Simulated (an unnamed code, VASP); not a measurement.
# How long does r²SCAN take for Ni2N?

The system is a crystal of composition Ni2N. A run at the r²SCAN level (6 atoms, 10×10×10 k mesh) needed 8.7 min in VASP, with 1 MPI rank on an Intel Xeon.

Starting cell: 6 atoms, space group I4_1/amd, edges of 3.834, 3.834 and 4.548 Å, angles of 65.1°, 65.1° and 90°, 8.95 Å³ per atom. Relaxation of the atoms, run with the unnamed code. Further output: DOS, Bader charges, populations and fields on a grid. Settings: plane waves to 420 eV with PAW; a 5×5×5 k mesh; noncollinear spin; started from an earlier run; PBE. Result: no gap.

Another cell: 6 atoms, space group I4_1/amd, edges of 3.862, 3.862 and 4.932 Å, angles of 67°, 67° and 90°, 10.21 Å³ per atom. Single point with forces and stress, run with VASP 6.6.1. Settings: plane waves to 660 eV with PAW (N, Ni); a 10×10×10 k mesh; no spin polarisation. r²SCAN took 8.7 min with 1 MPI rank on an Intel Xeon. Result: no gap, pressure −10.9 GPa, largest force 0.389 eV/Å.

The time of r²SCAN includes a first step with PBE, which took 2.2 min.

Each step of the r²SCAN run was launched with `mpirun -np 1 vasp_std > vasp.out`.

Each time is the wall time of a single run on a shared host, where other jobs can slow it. Some runs may not have reached the lowest state. Results belong to these settings; their convergence is not shown here.
